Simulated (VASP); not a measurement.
How long does HSE06 take for Cu4BrCl3?

The system is an interface cell of composition Cu4BrCl3. A run at the HSE06 level (8 atoms, 4×4×1 k mesh) finished in 13 min in VASP, with 4 MPI ranks on an Intel Xeon Platinum 8375C (Ice Lake).

Cell: 8 atoms, edges of 3.740, 3.740 and 10.956 Å, angles of 90°. Single points with forces and stress, computed with VASP 6.6.1. Settings: plane waves to 520 eV with PAW (Br, Cl, Cu); no spin polarisation.

Method  k mesh  Gap (eV)  Largest force (eV/Å)  Wall time  Hardware
PBEsol  6×6×2   0.52      0.014                 1.8 min    1 MPI rank, Intel Xeon
HSE06   4×4×1   2.35      0.071                 13 min     4 MPI ranks, Intel Xeon Platinum 8375C (Ice Lake)

No ratio is drawn from the two times, since the runs differ in hardware and settings. The time of HSE06 includes a first step with PBE, which took 17 s.

Each step of the HSE06 run was launched with:
    mpirun -np 4 vasp_std > vasp.out

Each time is the wall time of a single run on a shared host, where other jobs can slow it. Gaps lie between the cell's highest filled and lowest empty level on the k mesh. The results hold for the settings shown, and need not be converged.
